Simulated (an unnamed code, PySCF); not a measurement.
# How long does CCSD(T) take for C6H15Ga?

C6H15Ga (SMILES C[CH2][Ga]([CH2]C)[CH2]C) has 22 atoms, and is taken here as neutral and with spin multiplicity 1. A run at the CCSD(T)/def2-TZVPP level (444 basis functions) needed 21 s in the unnamed code, on one NVIDIA H100 GPU and 4 threads of an AMD EPYC 7R13 (Zen 3).

Neighbour distances: Ga–C 1.99 Å, C–C 1.52 Å, C–H 1.09 to 1.10 Å. Single points, run with the unnamed code. Each run used one NVIDIA H100 GPU and 4 threads of an AMD EPYC 7R13 (Zen 3).

| Method | Basis | Energy (hartree) | Correlation energy (hartree) | HOMO–LUMO gap (eV) | Wall time | Notes |
| --- | --- | --- | --- | --- | --- | --- |
| LDA | def2-TZVPP (444 functions) | −2157.29369 | – | 4.15 | 2.0 s |  |
| BLYP-D4 | def2-TZVPP (444 functions) | −2162.55787 | – | 4.22 | 2.1 s |  |
| B97M-V | def2-TZVPP (444 functions) | −2162.24425 | – | 4.67 | 6.0 s |  |
| r²SCAN-D4 | def2-TZVPP (444 functions) | −2162.44802 | – | 4.79 | 4.0 s | also forces |
| HSE06-D4 | def2-TZVPP (444 functions) | −2162.05345 | – | 5.54 | 2.4 s |  |
| PBE0-D4 | def2-TZVPP (444 functions) | −2162.07073 | – | 6.30 | 4.2 s |  |
| r²SCANh-D4 | def2-TZVPP (444 functions) | −2162.43071 | – | 5.51 | 2.6 s |  |
| B2PLYP | def2-TZVPP (444 functions) | −2162.00636 | – | – | 3.3 s | 15 frozen orbitals |
| MP2 | def2-QZVPP (881 functions) | −2160.93506 | −1.61699 | – | 7.5 s | 15 frozen orbitals |
| RPA@PBE | def2-TZVPP (444 functions) | −2161.35755 | −2.17322 | – | 3.5 s | 15 frozen orbitals |
| CCSD(T) | def2-TZVPP (444 functions) | −2160.69320 | −1.42622 | – | 21 s | 15 frozen orbitals |

No ratio to LDA/def2-TZVPP is drawn for the higher levels, because of different settings or a GPU on a shared host.

Another geometry was used too. Neighbour distances: Ga–C 1.98 Å, C–C 1.53 Å, C–H 1.10 to 1.11 Å. Single points, computed with PySCF 2.14.0. Settings: def2-TZVPP (444 functions); density fitting. Hardware for each run: 4 threads of an Intel Xeon 6975P-C (Granite Rapids).

| Method | Energy (hartree) | HOMO–LUMO gap (eV) | Notes |
| --- | --- | --- | --- |
| PBE-D4 | −2161.98362 | 4.31 |  |
| r²SCAN-D4 | −2162.44742 | 4.80 |  |
| PBE0-D4 | −2162.07008 | 6.31 |  |
| PBE-QIDH | −2161.62828 | – | 20 frozen orbitals |

The CCSD(T)/def2-TZVPP run was launched with `dft run in.yaml --threads 4 --pin off --events-out ev --progress --plain --max-ram 63488MiB --backend cuda --devices 0, --max-vram 37GiB`.

Times are wall-clock times, each measured once on a host shared with other jobs, which makes it rough. Other jobs may have used the GPU too. The unnamed code was a development build of December 2026, and later builds may differ in speed. Unless noted, its times include a search for a lower state from other starts. Results belong to these settings; their convergence is not shown here.
